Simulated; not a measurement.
# C21H9N7S7: results and run times by method

C21H9N7S7 (SMILES c1csc(-c2cnc(-c3cnc(-c4cnc(-c5cnc(-c6cnc(-c7cncs7)s6)s5)s4)s3)s2)n1) has 44 atoms, and is taken here as neutral and with spin multiplicity 3, which need not be its ground state. A run at the PBE0-D4/def2-SVP level (563 basis functions) needed 22 s, on one NVIDIA H100 GPU and 2 threads of an AMD EPYC 7R13 (Zen 3). Every run below took under a minute.

Neighbour distances: C–S 1.73 to 1.77 Å, C–N 1.31 to 1.37 Å, C–C 1.38 to 1.44 Å, C–H 1.10 Å. Single points, run with an electronic-structure code. Settings: def2-SVP (563 functions); unrestricted; no search from other starts; density fitting. Each run used one NVIDIA H100 GPU and 2 threads of an AMD EPYC 7R13 (Zen 3).

| Method | Energy (hartree) | Wall time | Notes |
| --- | --- | --- | --- |
| PBE-D4 | −3972.01689 | 17 s | started from an earlier run |
| PBE0-D4 | −3972.21309 | 22 s |  |

No ratio is drawn from the two times, since the runs differ in settings. A busy host probably lengthened the run of PBE-D4.

The PBE0-D4 run was launched with `dft run in.yaml --threads 2 --pin off --events-out ev --progress --plain --max-ram 32768MiB --backend cuda --devices 0, --max-vram 18GiB`.

Times are wall-clock times, each measured once on a host shared with other jobs, which makes it rough. Other jobs may have used the GPU too. The times of the program are those of a development build of December 2026. The results hold for the settings shown, and need not be converged.
